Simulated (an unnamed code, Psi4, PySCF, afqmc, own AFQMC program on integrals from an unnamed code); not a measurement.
# The cost of calculations on SiH3

SiH3 has 4 atoms, and is taken here with a charge of +1 and with spin multiplicity 1. A run at the CCSD(T)/def2-QZVPP level (160 basis functions) took 11 s in the unnamed code, on one NVIDIA H100 GPU and 2 threads of an AMD EPYC 7R13 (Zen 3).

Neighbour distances: Si–H 1.47 Å. The geometry need not be a minimum. Single points, run with the unnamed code.

| Method | Basis | Energy (hartree) | Correlation energy (hartree) | HOMO–LUMO gap (eV) | Wall time | Hardware | Notes |
| --- | --- | --- | --- | --- | --- | --- | --- |
| BLYP | cc-pVDZ (33 functions) | −290.91715 | – | – | 0.33 s | 1 thread, Arm Neoverse V2 |  |
| PBE | cc-pVDZ (33 functions) | −290.76183 | – | 5.03 | 0.30 s | 1 thread, Arm Neoverse V2 |  |
| r²SCAN | cc-pVDZ (33 functions) | −290.88861 | – | – | 0.75 s | 1 thread, Arm Neoverse V2 |  |
| HF | cc-pVDZ (33 functions) | −290.34673 | – | – | 0.15 s | 1 thread, Arm Neoverse V2 | unrestricted |
| B3LYP | cc-pVDZ (33 functions) | −290.94841 | – | – | 0.36 s | 1 thread, Arm Neoverse V2 |  |
| PBE0 | cc-pVDZ (33 functions) | −290.79579 | – | 7.42 | 0.33 s | 1 thread, Arm Neoverse V2 |  |
| ωB97M-V | cc-pVDZ (33 functions) | −290.89153 | – | 11.72 | 1.3 s | 1 thread, Arm Neoverse V2 |  |
| B2PLYP | cc-pVDZ (33 functions) | −290.79585 | – | – | 0.48 s | 1 thread, Arm Neoverse V2 | 5 frozen orbitals |
| MP2 | 6-31G* (25 functions) | −290.40096 | −0.07244 | – | 0.09 s | 1 thread, Arm Neoverse V2 | no frozen orbitals |
| RPA@PBE | cc-pVDZ (33 functions) | −290.53100 | −0.19456 | – | 0.45 s | 1 thread, Arm Neoverse V2 | 5 frozen orbitals |
| MRCISD+Q(2,2) | cc-pVDZ (33 functions) | −290.45797 | – | – | 0.42 s | 1 thread, Arm Neoverse V2 | frozen core |
| SC-NEVPT2(2,2) | cc-pVDZ (33 functions) | −290.43049 | – | – | 0.30 s | 1 thread, Arm Neoverse V2 | frozen core |
| CCSD(T) | cc-pVDZ (33 functions) | −290.45674 | −0.11001 | – | 0.21 s | 1 thread, Arm Neoverse V2 | 5 frozen orbitals |
| CCSD(T) | def2-TZVPP (84 functions) | −290.48840 | −0.12963 | – | 0.79 s | 1 thread, AMD EPYC 7R13 (Zen 3) | 5 frozen orbitals |
| CCSD(T) | def2-QZVPP (160 functions) | −290.50309 | −0.13517 | – | 11 s | 1 × NVIDIA H100 + 2 threads, AMD EPYC 7R13 (Zen 3) | 5 frozen orbitals |
| BCCD(T) | cc-pVDZ (33 functions) | −290.45675 | −0.11002 | – | 0.24 s | 1 thread, Arm Neoverse V2 | 5 frozen orbitals |
| CCSDT | cc-pVDZ (33 functions) | −291.00619 | −0.11704 | – | 2.4 s | 1 thread, Arm Neoverse V2 | no frozen orbitals; scalar-relativistic |
| CCSDT(Q) | cc-pVDZ (33 functions) | −290.45724 | −0.11051 | – | 0.66 s | 1 thread, Arm Neoverse V2 | 5 frozen orbitals |
| CCSDTQ | cc-pVDZ (33 functions) | −290.45725 | −0.11052 | – | 7.0 s | 1 thread, Arm Neoverse V2 | 5 frozen orbitals |
| full CI | cc-pVDZ (33 functions) | −290.45725 | – | – | 7.0 s | 1 thread, Arm Neoverse V2 | 5 frozen orbitals |

On like hardware and at like settings, CCSDTQ/cc-pVDZ took about 5.4 times as long as ωB97M-V/cc-pVDZ, and full CI/cc-pVDZ about 5.4 times. No ratio to ωB97M-V/cc-pVDZ is drawn for the other higher levels, because of different hardware or settings or a very short run. CCSDTQ/cc-pVDZ lies 0.51 millihartree below CCSD(T)/cc-pVDZ. A busy host probably lengthened the run of CCSD(T)/def2-QZVPP.

The geometry is the same as above. Single points, computed with afqmc (an in-house AFQMC program). Settings: cc-pVDZ (33 functions); 6 correlated electrons; integrals made beforehand.

| Method | Energy (hartree) | Hardware | Notes |
| --- | --- | --- | --- |
| AFQMC/HF | −290.45992 | 1 thread, Intel Xeon Platinum 8375C (Ice Lake) | phaseless, with the HF trial state; statistical error 0.84 millihartree |
| AFQMC/HF | −290.45723 | 1 × NVIDIA H100 + 2 threads, AMD EPYC 7R13 (Zen 3) | phaseless, with the HF trial state; statistical error 0.38 millihartree |

Neighbour distances: Si–H 1.47 Å. Single points, run with Psi4 1.11. Settings: aug-cc-pVTZ (119 functions).

| Method | Energy (hartree) | Correlation energy (hartree) | HOMO–LUMO gap (eV) | Hardware | Notes |
| --- | --- | --- | --- | --- | --- |
| PBE | −290.77758 | – | 5.06 | 1 thread, Intel Xeon 6975P-C (Granite Rapids) | also forces |
| r²SCAN | −290.90489 | – | 5.77 | 1 thread, AMD EPYC 7R43 (Zen 3) | also forces |
| HF | −290.36218 | – | 14.42 | 1 thread, Intel Xeon 6975P-C (Granite Rapids) | also forces |
| B3LYP | −290.96575 | – | 6.97 | 1 thread, AMD EPYC 7R43 (Zen 3) | also forces |
| DSD-PBEP86 | −290.65435 | – | – | 1 thread, Intel Xeon 6975P-C (Granite Rapids) | 5 frozen orbitals; density fitting for correlation |
| MP2 | −290.46646 | −0.10428 | – | 1 thread, Intel Xeon 6975P-C (Granite Rapids) | 5 frozen orbitals |
| MP3 | −290.48542 | −0.12324 | – | 1 thread, Intel Xeon 6975P-C (Granite Rapids) | 5 frozen orbitals |
| CCSD(T) | −290.49274 | −0.13057 | – | 1 thread, Intel Xeon 6975P-C (Granite Rapids) | 5 frozen orbitals |

MP2 gives 80 % of the correlation energy of CCSD(T).

The geometry is the same as just above. Single points, computed with PySCF 2.14.0. Settings: 6-31G* (24 functions). Hardware for each run: 1 thread of an Arm Neoverse V1.

| Method | Energy (hartree) | Correlation energy (hartree) | HOMO–LUMO gap (eV) | Notes |
| --- | --- | --- | --- | --- |
| PBE | −290.74416 | – | 5.12 |  |
| r²SCAN | −290.87121 | – | 5.87 |  |
| PBE0 | −290.77776 | – | 7.51 |  |
| B2PLYP | −290.77148 | – | – | 5 frozen orbitals |
| MP2 | −290.39003 | −0.06245 | – | 5 frozen orbitals |
| CISD | −290.40824 | −0.08066 | – | 5 frozen orbitals |
| CCSD(T) | −290.41176 | −0.08418 | – | 5 frozen orbitals |
| CCSDTQ | −290.41228 | −0.08469 | – | 5 frozen orbitals |

No ratio to PBE is drawn for the higher levels, because of a very short run. CCSDTQ lies 0.52 millihartree below CCSD(T).

The CCSD(T)/def2-QZVPP run was launched with `dft run in.yaml --threads 2 --pin off --events-out ev --progress --plain --max-ram 24576MiB --backend cuda --devices 0, --max-vram 18GiB`.

Times are wall-clock times, each measured once on a shared host, where other jobs can slow it. Other jobs may have used the GPU too. The times of the unnamed code are those of a development build of December 2026. Unless noted, its times include a search for a lower state from other starts. The results hold for the settings shown, and need not be converged.
